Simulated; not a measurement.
# The cost of calculations on C5H6ClF

C5H6ClF (SMILES C=CC(C)=C(F)Cl) has 13 atoms, and is taken here as neutral and with spin multiplicity 1. A run at the CCSD(T)/def2-SVP level (132 basis functions) took 25 s, on 4 threads of an Arm Neoverse V1.

Neighbour distances: C–Cl 1.73 Å, C–F 1.34 Å, C–C 1.35 to 1.51 Å, C–H 1.10 to 1.11 Å. Single points, run with an electronic-structure code. Each one ran with 4 threads of an Arm Neoverse V1.

| Method | Basis | Energy (hartree) | Correlation energy (hartree) | Wall time | Notes |
| --- | --- | --- | --- | --- | --- |
| MP2 | def2-TZVPP (312 functions) | −753.09836 | −1.25361 | 11 s | 11 frozen orbitals |
| CCSD(T) | def2-SVP (132 functions) | −752.43455 | −1.08623 | 25 s | 11 frozen orbitals |

No ratio is drawn from the two times, since the runs differ in settings.

Another geometry was used too. Neighbour distances: C–Cl 1.72 Å, C–F 1.34 Å, C–C 1.33 to 1.50 Å, C–H 1.08 to 1.09 Å. Single point, run with an electronic-structure code. Settings: def2-SVP (132 functions); no search from other starts. r²SCAN-D4 took 2.0 s on 4 threads of an Arm Neoverse V1. Result: energy −753.59052 hartree.

The CCSD(T)/def2-SVP run was launched with `dft run input.yaml --threads 4 --pin off --max-ram 7830MiB --events-out events.jsonl --progress --plain --runs-dir runs`.

Times are wall-clock times, each measured once on a host shared with other jobs, which makes it rough. The program was a development build of December 2026, and later builds may differ in speed. Unless noted, its times include a search for a lower state from other starts. Results belong to these settings; their convergence is not shown here.
